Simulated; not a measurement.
# How long does full CI take for NbH?

NbH has 2 atoms, and is taken here with a charge of +1 and with spin multiplicity 4, which need not be its ground state. A run at the full CI/def2-TZVP level (46 basis functions) needed 2.0 min, on 1 thread of an Arm Neoverse V1. Every run below took under five minutes.

Neighbour distances: Nb–H 1.76 Å. Single points, run with an electronic-structure code. Settings: core potential. Hardware for each run: 1 thread of an Arm Neoverse V1.

| Method | Basis | Energy (hartree) | Correlation energy (hartree) | Wall time | Notes |
| --- | --- | --- | --- | --- | --- |
| PBE | def2-TZVP (46 functions) | −57.16977 | – | 11 s | unrestricted |
| r²SCAN | def2-TZVP (46 functions) | −57.19082 | – | 25 s | unrestricted; also forces |
| HF | def2-TZVP (46 functions) | −56.65902 | – | 1.3 s | unrestricted |
| B3LYP | def2-TZVP (46 functions) | −57.18452 | – | 3.3 s | unrestricted |
| r²SCANh | def2-TZVP (46 functions) | −57.17819 | – | 5.5 s | unrestricted |
| ωB97X-V | def2-TZVP (46 functions) | −57.12395 | – | 16 s | unrestricted |
| B2PLYP | def2-TZVP (46 functions) | −56.99371 | – | 6.0 s | 4 frozen orbitals; unrestricted |
| MP2 | def2-SVPD (42 functions) | −56.82724 | −0.18904 | 2.0 s | no frozen orbitals; restricted open-shell |
| RPA@PBE | def2-TZVP (46 functions) | −56.78884 | −0.14555 | 14 s | 4 frozen orbitals; unrestricted |
| BCCD | def2-TZVP (46 functions) | −56.91547 | −0.25644 | 20 s | no frozen orbitals; unrestricted |
| CCSD(T) | def2-TZVP (46 functions) | −56.72556 | −0.06654 | 11 s | 4 frozen orbitals; unrestricted; also forces |
| CCSDT(Q) | def2-TZVP (46 functions) | −56.72605 | −0.06703 | 17 s | 4 frozen orbitals; unrestricted |
| full CI | def2-TZVP (46 functions) | −56.72214 | – | 2.0 min | 4 frozen orbitals; restricted open-shell |

No ratio to PBE/def2-TZVP is drawn for the higher levels, because of different settings or searches for a lower state. CCSDT(Q)/def2-TZVP lies 0.49 millihartree below CCSD(T)/def2-TZVP.

The full CI/def2-TZVP run was launched with `dft run in.yaml --threads 1 --pin off --events-out ev --progress --plain --max-ram 2393MiB`.

Times are wall-clock times, each measured once on a shared host, where other jobs can slow it. The times of the program are those of a development build of December 2026. Unless noted, its times include a search for a lower state from other starts. The results hold for the settings shown, and need not be converged.
